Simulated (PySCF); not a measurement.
# C2H14N2OSi3: results and run times by method

C2H14N2OSi3 (SMILES CCO[SiH2]N([SiH3])[SiH2]N) has 22 atoms, and is taken here as neutral and with spin multiplicity 1. A run at the B3LYP/def2-SVP level (194 basis functions) took 32 s in PySCF, on 1 thread of an Intel Xeon at 2.5 GHz.

Neighbour distances include: Si–O 1.62 Å, Si–N 1.72 to 1.74 Å, C–O 1.39 Å, C–C 1.52 Å. NMR calculation, computed with PySCF 2.14.0 (with in-house routines). Settings: 6-31G* (152 functions); density fitting. ωB97X-D took 83 s on 1 thread of an Intel Xeon at 2.5 GHz. Result: mean C shielding 158.2 ppm, mean H shielding 29.00 ppm, HOMO–LUMO gap 11.57 eV.

The geometry is the same as above. Single point, computed with PySCF 2.14.0 (with in-house routines). Settings: def2-SVP (194 functions); density fitting. B3LYP took 32 s on 1 thread of an Intel Xeon at 2.5 GHz. Result: energy −1137.54517 hartree, HOMO–LUMO gap 7.47 eV, dipole 1.39 D.

Each time is the wall time of a single run on a shared host, where other jobs can slow it. The results hold for the settings shown, and need not be converged.
